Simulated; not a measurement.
# What PBE and CCSD(T) cost for Be2S2

Be2S2 has 4 atoms, and is taken here with a charge of −1 and with spin multiplicity 2. A run at the CCSD(T)/def2-TZVPPD level (146 basis functions) needed 9.5 s, on 4 threads of an Arm Neoverse V2, building on an earlier run. Every run below took under ten seconds.

Neighbour distances: Be–S 1.95 Å, Be–Be 2.05 Å. Single points, computed with an electronic-structure code. Settings: unrestricted; no search from other starts. Hardware for each run: 4 threads of an Arm Neoverse V2.

| Method | Basis | Energy (hartree) | Correlation energy (hartree) | Wall time | Notes |
| --- | --- | --- | --- | --- | --- |
| PBE-D4 | def2-TZVPD (136 functions) | −825.68576 | – | 1.1 s | started from an earlier run |
| B97M-V | def2-TZVPD (136 functions) | −825.92401 | – | 3.7 s | started from an earlier run |
| r²SCAN-D4 | def2-TZVPD (136 functions) | −826.01553 | – | 2.7 s | started from an earlier run |
| HF | STO-3G (28 functions) | −815.30326 | – | 0.10 s |  |
| HSE06-D4 | def2-TZVPD (136 functions) | −825.74017 | – | 1.5 s | started from an earlier run |
| r²SCAN0-D4 | def2-TZVPD (136 functions) | −826.00465 | – | 3.0 s | started from an earlier run |
| r²SCANh-D4 | def2-TZVPD (136 functions) | −826.01096 | – | 3.1 s | started from an earlier run |
| B2PLYP | def2-TZVPD (136 functions) | −825.80090 | – | 1.9 s | 10 frozen orbitals; started from an earlier run |
| MP2 | def2-TZVPD (136 functions) | −825.00042 | −0.48244 | 0.80 s | 10 frozen orbitals; started from an earlier run |
| RPA@PBE | def2-TZVPD (136 functions) | −825.31349 | −0.82964 | 1.6 s | 10 frozen orbitals; started from an earlier run |
| CCSD(T) | def2-TZVPPD (146 functions) | −825.06691 | −0.54889 | 9.5 s | 10 frozen orbitals; started from an earlier run |

No ratio to PBE-D4/def2-TZVPD is drawn for the higher levels, because of different settings or a start from an earlier run. The highest filled level lies above zero in at least one run, where the extra charge is then held only by the finite basis. ⟨S²⟩ of the unrestricted determinant reaches 0.90, against 0.75 for a pure spin state.

The CCSD(T)/def2-TZVPPD run was launched with `dft run in.yaml --threads 4 --pin off --events-out ev --progress --plain --max-ram 3916MiB`.

Times are wall-clock times, each measured once on a shared host, where other jobs can slow it. The program was a development build of December 2026, and later builds may differ in speed. The results hold for the settings shown, and need not be converged.
